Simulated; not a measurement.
# The cost of calculations on CHAlClN

CHAlClN (SMILES N#[C][AlH][Cl]) has 5 atoms, and is taken here as neutral and with spin multiplicity 3, which need not be its ground state. A run at the PBE0-D3(BJ)/def2-TZVP level (142 basis functions) needed 15 s, on 2 threads of an AMD EPYC 7R13 (Zen 3). Every run below took under a minute.

Neighbour distances: Al–Cl 2.08 Å, Al–C 1.93 Å, C–N 1.15 Å, Al–H 1.56 Å. Single point with forces, run with an electronic-structure code. Settings: def2-TZVP (142 functions); restricted open-shell; density fitting. PBE0-D3(BJ) took 15 s on 2 threads of an AMD EPYC 7R13 (Zen 3). Result: energy −795.62689 hartree, dipole 0.84 D.

Another geometry was used too. Neighbour distances: Al–Cl 2.13 Å, Al–C 1.90 Å, C–N 1.17 Å, Al–H 1.54 Å. The geometry need not be a minimum. Single point, run with an electronic-structure code. Settings: aug-pcseg-2 (215 functions); unrestricted; density fitting. wPBEh took 28 s on 2 threads of an AMD EPYC 7R13 (Zen 3). Result: energy −795.68621 hartree.

The PBE0-D3(BJ)/def2-TZVP run was launched with `dft run in.yaml --threads 2 --pin off --events-out ev --progress --plain --max-ram 22528MiB --backend cpu`.

Each time is the wall time of a single run on a shared host, where other jobs can slow it. The times of the program are those of a development build of December 2026. Unless noted, its times include a search for a lower state from other starts. Results belong to these settings; their convergence is not shown here.
